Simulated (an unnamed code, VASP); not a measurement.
# How long does r²SCAN take for Nb3Ag?

The system is a crystal of composition Nb3Ag. A relaxation of cell and atoms at the r²SCAN level (4 atoms, 6×6×6 k mesh) needed 1.8 min in the unnamed code, on 1 thread of an Intel Xeon Platinum 8488C (Sapphire Rapids).

Starting cell: 4 atoms, space group Pm-3m, edges of 4.248, 4.248 and 4.243 Å, angles of 90°, 19.14 Å³ per atom. Relaxation of cell and atoms, computed with the unnamed code. Settings: plane waves to 500 eV with PAW; a 6×6×6 k mesh; no spin polarisation. r²SCAN took 1.8 min on 1 thread of an Intel Xeon Platinum 8488C (Sapphire Rapids). Result: relaxed volume 17.73 Å³/atom, no gap.

Starting cell: 4 atoms, space group P4/mmm, edges of 4.507, 4.507 and 3.526 Å, angles of 90°, 17.91 Å³ per atom. Relaxation of cell and atoms, run with VASP 6.6.1. Settings: plane waves to 500 eV with PAW (Ag, Nb_sv); a 10×10×14 k mesh; no spin polarisation; PBE. Result: relaxed volume 17.88 Å³/atom, no gap.

The r²SCAN run was launched with `dft run input.yaml --threads 1 --pin off --max-ram 2560MiB --backend cpu --events-out ev --progress --plain --runs-dir out`.

Each time is the wall time of a single run on a host shared with other jobs, which makes it rough. The times of the unnamed code are those of a development build of December 2026. The results hold for the settings shown, and need not be converged.
